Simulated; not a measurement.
Cd3: results and run times by method

Cd3 has 3 atoms, and is taken here as neutral and with spin multiplicity 1. A run at the CCSD(T)/def2-TZVP level (120 basis functions) needed 15 s, on 4 threads of an Arm Neoverse V1, building on an earlier run.

Neighbour distances: Cd–Cd 3.33 Å. Single points, run with an electronic-structure code. Settings: no search from other starts. Each one ran with 4 threads of an Arm Neoverse V1.

Method     Basis                      Energy (hartree)  Correlation energy (hartree)  HOMO–LUMO gap (eV)  Wall time  Notes
LDA        def2-TZVP (120 functions)  −502.48679        –                             3.25                0.55 s     core potential; started from an earlier run
PBE        def2-TZVP (120 functions)  −503.37534        –                             3.14                0.85 s     core potential; started from an earlier run
r²SCAN     def2-TZVP (120 functions)  −503.51893        –                             3.45                2.4 s      core potential; started from an earlier run; also forces
HF         STO-3G (81 functions)      −16234.64482      –                             9.02                0.85 s
B3LYP      def2-TZVP (120 functions)  −503.53966        –                             4.10                1.2 s      core potential; started from an earlier run
CAM-B3LYP  def2-TZVP (120 functions)  −503.25369        –                             6.16                1.4 s      core potential; started from an earlier run
r²SCAN0    def2-TZVP (120 functions)  −503.40276        –                             4.52                2.5 s      core potential; started from an earlier run
PBE-QIDH   def2-TZVP (120 functions)  −502.95358        –                             –                   2.7 s      no frozen orbitals; core potential; started from an earlier run
RPA@PBE    def2-TZVP (120 functions)  −502.53636        −1.95040                      –                   2.4 s      no frozen orbitals; core potential; started from an earlier run
CCSD(T)    def2-TZVP (120 functions)  −502.10590        −1.47024                      –                   15 s       no frozen orbitals; core potential; started from an earlier run

No ratio to PBE/def2-TZVP is drawn for the higher levels, because of different settings or a start from an earlier run.

The CCSD(T)/def2-TZVP run was launched with:
    dft run in.yaml --threads 4 --pin off --events-out ev --progress --plain --max-ram 3916MiB

Each time is the wall time of a single run on a host shared with other jobs, which makes it rough. The program was a development build of December 2026, and later builds may differ in speed. The results hold for the settings shown, and need not be converged.
